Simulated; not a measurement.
# CH5SSi: results and run times by method

CH5SSi has 8 atoms, and is taken here with a charge of +1 and with spin multiplicity 1. A run at the CCSD(T)/def2-TZVPP level (185 basis functions) needed 22 s, on 2 threads of an Arm Neoverse V2. Every run below took under a minute.

Neighbour distances include: Si–S 2.24 Å, C–S 1.87 Å, Si–C 1.84 Å, S–H 1.35 Å. Single points, run with an electronic-structure code. Settings: def2-TZVPP (185 functions). Hardware for each run: 2 threads of an Arm Neoverse V2.

| Method | Energy (hartree) | Correlation energy (hartree) | HOMO–LUMO gap (eV) | Wall time | Notes |
| --- | --- | --- | --- | --- | --- |
| PBE-D4 | −728.17119 | – | – | 1.4 s |  |
| r²SCAN-D4 | −728.46668 | – | – | 3.3 s |  |
| B3LYP-D4 | −728.59394 | – | – | 1.9 s |  |
| PBE0-D4 | −728.23848 | – | 7.76 | 2.0 s |  |
| ωB97M-V | −728.47227 | – | – | 7.0 s |  |
| CCSD(T) | −727.53420 | −0.52349 | – | 22 s | 11 frozen orbitals |

With matching settings and hardware, r²SCAN-D4 took about 2.2 times as long as PBE-D4, ωB97M-V about 4.8 times and CCSD(T) about 15 times.

The CCSD(T) run was launched with `dft run in.yaml --threads 2 --pin off --events-out ev --progress --plain --max-ram 4352MiB`.

Each time is the wall time of a single run on a shared host, where other jobs can slow it. The program was a development build of December 2026, and later builds may differ in speed. Unless noted, its times include a search for a lower state from other starts. The results hold for the settings shown, and need not be converged.
